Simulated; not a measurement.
# The cost of calculations on C2HCl2F

C2HCl2F has 6 atoms, and is taken here with a charge of +1 and with spin multiplicity 2. A run at the CCSD(T)/def2-TZVPP level (191 basis functions) took 3.1 min, on 4 threads of an Arm Neoverse V2. Every run below took under five minutes.

Neighbour distances: C–Cl 1.70 to 1.71 Å, C–F 1.33 Å, C–C 1.33 Å, C–H 1.08 Å. Single points, computed with an electronic-structure code. Settings: unrestricted. Each one ran with 4 threads of an Arm Neoverse V2.

| Method | Basis | Energy (hartree) | Correlation energy (hartree) | Wall time | Notes |
| --- | --- | --- | --- | --- | --- |
| PBE-D4 | def2-TZVPP (191 functions) | −1096.22013 | – | 2.9 s |  |
| revPBE | def2-TZVPP (191 functions) | −1096.55805 | – | 2.9 s |  |
| r²SCAN-D4 | def2-TZVPP (191 functions) | −1096.62673 | – | 6.0 s |  |
| B3LYP-D4 | def2-TZVPP (191 functions) | −1096.80186 | – | 3.3 s |  |
| PBE0-D4 | def2-TZVPP (191 functions) | −1096.28206 | – | 3.1 s |  |
| ωB97M-V | def2-TZVPP (191 functions) | −1096.66842 | – | 10 s |  |
| B2PLYP | def2-TZVPP (191 functions) | −1096.38426 | – | 4.6 s | 13 frozen orbitals |
| MP2 | def2-QZVPP (341 functions) | −1095.49071 | −0.98253 | 17 s | 13 frozen orbitals |
| CCSD(T) | def2-TZVPP (191 functions) | −1095.46156 | −0.98650 | 3.1 min | 13 frozen orbitals |

No ratio to PBE-D4/def2-TZVPP is drawn for the higher levels, because of different settings or searches for a lower state.

Neighbour distances: C–Cl 1.70 to 1.71 Å, C–F 1.33 Å, C–C 1.33 Å, C–H 1.08 Å. Single point, run with an electronic-structure code. Settings: def2-TZVP (173 functions); unrestricted. RPA@PBE (13 frozen orbitals) took 18 s on 1 thread of an Arm Neoverse V2. Result: energy −1095.84738 hartree, correlation energy −1.44685 hartree.

The CCSD(T)/def2-TZVPP run was launched with `dft run in.yaml --threads 4 --pin off --events-out ev --progress --plain --max-ram 10444MiB`.

Each time is the wall time of a single run on a shared host, where other jobs can slow it. The times of the program are those of a development build of December 2026. Unless noted, its times include a search for a lower state from other starts. Results belong to these settings; their convergence is not shown here.
